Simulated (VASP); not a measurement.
# Mg3Zr2CuSi3 at 2 levels of theory: results, times and hardware

The system is a crystal of composition Mg3Zr2CuSi3. A run at the r²SCAN level (9 atoms, 6×6×10 k mesh) needed 20 min in VASP, with 1 MPI rank on an Intel Xeon.

Cell: 9 atoms, space group P-62m, edges of 7.704, 7.704 and 3.134 Å, angles of 90°, 90° and 120°, 17.90 Å³ per atom. Single points with forces and stress, computed with VASP 6.6.1. Settings: a 6×6×10 k mesh; no spin polarisation.
- PBE (plane waves to 520 eV with PAW (Cu, Mg, Si, Zr_sv)): 28 min with 1 MPI rank on an Intel Xeon Platinum 8259CL (Cascade Lake); no gap, pressure 0.0 GPa, largest force 0.001 eV/Å
- r²SCAN (plane waves to 660 eV with PAW (Cu, Mg, Si, Zr_sv)): 20 min with 1 MPI rank on an Intel Xeon; no gap, pressure −1.3 GPa, largest force 0.200 eV/Å

No ratio is drawn from the two times, since the runs differ in hardware and settings. The time of r²SCAN includes a first step with PBE, which took 6.2 min.

Each step of the r²SCAN run was launched with `mpirun -np 1 vasp_std > vasp.out`.

Times are wall-clock times, each measured once on a shared host, where other jobs can slow it. Results belong to these settings; their convergence is not shown here.
